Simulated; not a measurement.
# Timings for MnN4H12F2: PBE, PBE0 and more

MnN4H12F2 has 19 atoms, and is taken here with a charge of +1 and with spin multiplicity 1. A run at the PBE0-D4/def2-TZVP level (303 basis functions) took 21 s, on 4 threads of an Intel Xeon Platinum 8375C (Ice Lake). Every run below took under a minute.

Neighbour distances: Mn–F 1.94 Å, Mn–N 2.05 Å, N–H 1.03 to 1.05 Å. Single points, run with an electronic-structure code. Settings: def2-TZVP (303 functions); no search from other starts. Hardware for each run: 4 threads of an Intel Xeon Platinum 8375C (Ice Lake).
- PBE-D4 (started from an earlier run): 5.5 s; energy −1576.32504 hartree
- r²SCAN-D4 (started from an earlier run): 14 s; energy −1576.77630 hartree, HOMO–LUMO gap 0.06 eV
- PBE0-D4: 21 s; energy −1576.32013 hartree, HOMO–LUMO gap 3.87 eV

No ratio to PBE-D4 is drawn for r²SCAN-D4 or PBE0-D4, because of different settings or a start from an earlier run.

The PBE0-D4 run was launched with `dft run in.yaml --threads 4 --pin off --events-out ev --progress --plain --max-ram 9574MiB`.

Times are wall-clock times, each measured once on a host shared with other jobs, which makes it rough. The times of the program are those of a development build of December 2026. Results belong to these settings; their convergence is not shown here.
